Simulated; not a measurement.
# C2H4BFZn: results and run times by method

C2H4BFZn has 9 atoms, and is taken here as neutral and with spin multiplicity 1. A run at the r²SCAN-D4/def2-SVP level (107 basis functions) needed 2.5 s, on 2 threads of an Intel Xeon at 2.7 GHz. Every run below took under ten seconds.

Neighbour distances include: Zn–F 1.70 Å, Zn–C 2.36 Å, C–C 1.22 Å, B–C 1.50 Å. Single points, run with an electronic-structure code. Hardware for each run: 2 threads of an Intel Xeon at 2.7 GHz.

| Method | Basis | Energy (hartree) | Wall time | Notes |
| --- | --- | --- | --- | --- |
| r²SCAN-D4 | def2-SVP (107 functions) | −1982.08304 | 2.5 s | no search from other starts |
| HF | STO-3G (42 functions) | −1956.61196 | 1.6 s |  |

No ratio is drawn from the two times, since the runs differ in settings.

The r²SCAN-D4/def2-SVP run was launched with `dft run input.yaml --threads 2 --pin off --max-ram 4350MiB --events-out events.jsonl --progress --plain --runs-dir runs`.

Times are wall-clock times, each measured once on a shared host, where other jobs can slow it. The times of the program are those of a development build of December 2026. Unless noted, its times include a search for a lower state from other starts. Results belong to these settings; their convergence is not shown here.
